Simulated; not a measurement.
# SiHSe2F: results and run times by method

SiHSe2F (SMILES F[Si]1=[SeH][Se]1) has 5 atoms, and is taken here as neutral and with spin multiplicity 1. A run at the CCSD(T)/def2-SVP level (101 basis functions) finished in 33 s, on 1 thread of an Intel Xeon at 2.5 GHz (Skylake/Cascade Lake). Every run below took under a minute.

Neighbour distances: Se–Se 2.38 Å, Si–Se 2.44 to 2.69 Å, Si–F 1.64 Å, Se–H 1.48 Å. Single points, computed with an electronic-structure code. Hardware for each run: 1 thread of an Intel Xeon at 2.5 GHz (Skylake/Cascade Lake).

| Method | Basis | Energy (hartree) | Correlation energy (hartree) | Wall time | Notes |
| --- | --- | --- | --- | --- | --- |
| MP2 | def2-TZVPP (183 functions) | −5189.65685 | −0.89638 | 21 s | 24 frozen orbitals |
| CCSD(T) | def2-SVP (101 functions) | −5188.70095 | −0.77450 | 33 s | 24 frozen orbitals |

No cost ratio is given, since the runs differ in settings.

Another geometry was used too. Neighbour distances: Se–Se 2.30 Å, Si–Se 2.40 to 2.59 Å, Si–F 1.63 Å, Se–H 1.47 Å. Single point, run with an electronic-structure code. Settings: def2-SVP (101 functions); no search from other starts. r²SCAN-D4 took 5.4 s on 1 thread of an Intel Xeon at 2.5 GHz (Skylake/Cascade Lake). Result: energy −5192.27447 hartree.

The CCSD(T)/def2-SVP run was launched with `dft run input.yaml --threads 1 --pin off --max-ram 2610MiB --events-out events.jsonl --progress --plain --runs-dir runs`.

Each time is the wall time of a single run on a host shared with other jobs, which makes it rough. The times of the program are those of a development build of December 2026. Unless noted, its times include a search for a lower state from other starts. The results hold for the settings shown, and need not be converged.
